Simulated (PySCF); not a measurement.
How long does TPSSh take for DyH3S3?

DyH3S3 has 7 atoms, and is taken here with a charge of +1 and with spin multiplicity 1. A run at the TPSSh level (99 basis functions) took 7.7 s in PySCF, on 2 threads of an Arm Neoverse V1, building on an earlier run. Every run below took under ten seconds.

Neighbour distances: Dy–S 2.41 Å, S–H 1.36 Å. Single points with forces, run with PySCF 2.14.0. Settings: Dy lcecp-2-SVP with ECP54, S def2-SVP, H def2-SVP (99 functions); density fitting; 8 f electrons in the core, outside the multiplicity; started from an earlier run. Each run used 2 threads of an Arm Neoverse V1.

Method  Energy (hartree)  HOMO–LUMO gap (eV)  Wall time
PBE     −1239.39744       3.24                6.5 s
TPSSh   −1239.94170       4.15                7.7 s

No cost ratio is given, because of a start from an earlier run.

The TPSSh run was launched with:
    OMP_NUM_THREADS=2 python run.py

Each time is the wall time of a single run on a shared host, where other jobs can slow it. The results hold for the settings shown, and need not be converged.
